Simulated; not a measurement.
# C4H6O3: results and run times by method

C4H6O3 (SMILES CC1COC(=O)O1) has 13 atoms, and is taken here as neutral and with spin multiplicity 3, which need not be its ground state. A run at the ωB97X-V/cc-pVTZ level (294 basis functions) finished in 15 s, on one NVIDIA H100 GPU and 2 threads of an AMD EPYC 7R13 (Zen 3). Every run below took under five minutes.

Neighbour distances: C–O 1.18 to 1.43 Å, C–C 1.50 to 1.52 Å, C–H 1.09 to 1.10 Å. Single points, run with an electronic-structure code. Settings: unrestricted.

| Method | Basis | Energy (hartree) | Wall time | Hardware |
| --- | --- | --- | --- | --- |
| ωB97X-V | aug-cc-pVDZ (215 functions) | −381.41562 | 2.0 min | 2 threads, AMD EPYC 7R13 (Zen 3) |
| ωB97X-V | cc-pVTZ (294 functions) | −381.49766 | 15 s | 1 × NVIDIA H100 + 2 threads, AMD EPYC 7R13 (Zen 3) |

No ratio is drawn from the two times, since the runs differ in hardware and settings. A busy host probably lengthened the run of ωB97X-V/cc-pVTZ.

Another geometry was used too. Neighbour distances: C–O 1.18 to 1.42 Å, C–C 1.52 to 1.55 Å, C–H 1.09 to 1.10 Å. Single point, run with an electronic-structure code. Settings: def2-SVP (128 functions); unrestricted; no search from other starts. r²SCAN-D4 took 5.7 s on 4 threads of an Arm Neoverse V1. Result: energy −380.99103 hartree.

The ωB97X-V/cc-pVTZ run was launched with `dft run in.yaml --threads 2 --pin off --events-out ev --progress --plain --max-ram 32768MiB --backend cuda --devices 0, --max-vram 18GiB`.

Each time is the wall time of a single run on a host shared with other jobs, which makes it rough. Other jobs may have used the GPU too. The times of the program are those of a development build of December 2026. Unless noted, its times include a search for a lower state from other starts. The results hold for the settings shown, and need not be converged.
